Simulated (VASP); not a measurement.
# What PBE and r²SCAN cost for K3CaP2HO8

The system is a crystal of composition K3CaP2HO8. A run at the r²SCAN level (15 atoms, 5×5×3 k mesh) finished in 23 min in VASP, with 1 MPI rank on an Intel Xeon Platinum 8559C (Emerald Rapids).

Cell: 15 atoms, space group C2/m, edges of 5.776, 5.776 and 7.522 Å, angles of 94°, 94° and 60.4°, 14.50 Å³ per atom. Single points with forces, stress and field gradients, run with VASP 6.6.1. Settings: plane waves to 520 eV with PAW (Ca_sv, H, K_sv, O, P); a 5×5×3 k mesh; no spin polarisation. Hardware for each run: 1 MPI rank on an Intel Xeon Platinum 8559C (Emerald Rapids).
- PBE: 9.6 min; gap 4.96 eV, pressure 0.0 GPa, largest force 0.089 eV/Å
- r²SCAN: 23 min; gap 5.60 eV, pressure −3.9 GPa, largest force 0.727 eV/Å

On like hardware and at like settings, r²SCAN took about 2.4 times as long as PBE. From PBE to r²SCAN the gap goes from 4.96 to 5.60 eV. The time of r²SCAN includes a first step with PBE, which took 6.6 min.

Each step of the r²SCAN run was launched with `mpirun -np 1 vasp_std > vasp.out`.

Each time is the wall time of a single run on a host shared with other jobs, which makes it rough. Gaps are read on the k mesh, which can miss the band edges. The results hold for the settings shown, and need not be converged.
